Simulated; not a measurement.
# What PBE and CCSD(T) cost for C3H6BClO2

C3H6BClO2 (SMILES CB(Cl)OC(C)=O) has 13 atoms, and is taken here as neutral and with spin multiplicity 1. A run at the CCSD(T)/def2-TZVPP level (312 basis functions) finished in 4.3 s, on one NVIDIA H100 GPU and 2 threads of an AMD EPYC 7R13 (Zen 3). Every run below took under ten seconds.

Neighbour distances include: B–Cl 1.76 Å, C–O 1.19 to 1.37 Å, B–O 1.37 Å, C–C 1.49 Å. Single points, computed with an electronic-structure code. Hardware for each run: one NVIDIA H100 GPU and 2 threads of an AMD EPYC 7R13 (Zen 3).

| Method | Basis | Energy (hartree) | Correlation energy (hartree) | HOMO–LUMO gap (eV) | Dipole (D) | Wall time | Notes |
| --- | --- | --- | --- | --- | --- | --- | --- |
| PBE-D4 | def2-TZVPP (312 functions) | −753.14363 | – | 4.75 | 1.83 | 1.9 s | also forces |
| r²SCAN-D4 | def2-TZVPP (312 functions) | −753.49294 | – | 5.39 | 1.91 | 3.0 s | also forces |
| PBE0-D4 | def2-TZVPP (312 functions) | −753.19798 | – | 7.49 | – | 2.5 s |  |
| ωB97M-V | def2-TZVPP (312 functions) | −753.54935 | – | 12.09 | 1.94 | 2.9 s | also forces |
| ωB97X-V | def2-TZVPP (312 functions) | −753.52241 | – | 12.29 | – | 4.0 s |  |
| B2PLYP | def2-TZVPP (312 functions) | −753.32098 | – | – | – | 2.1 s | 11 frozen orbitals |
| MP2 | def2-QZVPP (592 functions) | −752.62845 | −1.33827 | – | – | 3.2 s | 11 frozen orbitals |
| CCSD(T) | def2-TZVPP (312 functions) | −752.60749 | −1.34320 | – | – | 4.3 s | 11 frozen orbitals |

No ratio to PBE-D4/def2-TZVPP is drawn for the higher levels, because of different settings or a GPU on a shared host.

The CCSD(T)/def2-TZVPP run was launched with `dft run in.yaml --threads 2 --pin off --events-out ev --progress --plain --max-ram 22528MiB --backend cuda --devices 0, --max-vram 18GiB`.

Times are wall-clock times, each measured once on a shared host, where other jobs can slow it. Other jobs may have used the GPU too. The times of the program are those of a development build of December 2026. Unless noted, its times include a search for a lower state from other starts. Results belong to these settings; their convergence is not shown here.
